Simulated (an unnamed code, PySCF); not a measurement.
# The cost of calculations on C4H5NO3

C4H5NO3 (SMILES CNc1coc(=O)o1) has 13 atoms, and is taken here as neutral and with spin multiplicity 1. A run at the CCSD(T)/def2-SVP level (137 basis functions) took 33 s in the unnamed code, on 4 threads of an Arm Neoverse V1.

Neighbour distances include: C–O 1.19 to 1.39 Å, C–N 1.36 to 1.44 Å, C–C 1.35 Å, N–H 1.01 Å. Single points, run with the unnamed code. Each one ran with 4 threads of an Arm Neoverse V1.

| Method | Basis | Energy (hartree) | Correlation energy (hartree) | Wall time | Notes |
| --- | --- | --- | --- | --- | --- |
| MP2 | def2-TZVPP (318 functions) | −435.10266 | −1.52323 | 7.5 s | 8 frozen orbitals |
| CCSD(T) | def2-SVP (137 functions) | −434.37142 | −1.30273 | 33 s | 8 frozen orbitals |

No ratio is drawn from the two times, since the runs differ in settings.

Another geometry was used too. Neighbour distances include: C–O 1.19 to 1.39 Å, C–N 1.36 to 1.45 Å, C–C 1.35 Å, N–H 1.01 Å. TDDFT calculation with polarisability, run with PySCF 2.14.0 (with in-house routines). Settings: def2-SVPD (209 functions); density fitting; PBE0 (6 singlets and 2 triplets). Result: lowest singlet excitation 5.09 eV, HOMO–LUMO gap 6.30 eV.

Neighbour distances include: C–O 1.19 to 1.39 Å, C–N 1.36 to 1.44 Å, C–C 1.35 Å, N–H 1.01 Å. Single point, run with the unnamed code. Settings: def2-SVP (137 functions); no search from other starts. r²SCAN-D4 took 1.9 s on 4 threads of an Arm Neoverse V1. Result: energy −435.29200 hartree.

The CCSD(T)/def2-SVP run was launched with `dft run input.yaml --threads 4 --pin off --max-ram 7830MiB --events-out events.jsonl --progress --plain --runs-dir runs`.

Times are wall-clock times, each measured once on a host shared with other jobs, which makes it rough. The times of the unnamed code are those of a development build of December 2026. Unless noted, its times include a search for a lower state from other starts. The results hold for the settings shown, and need not be converged.
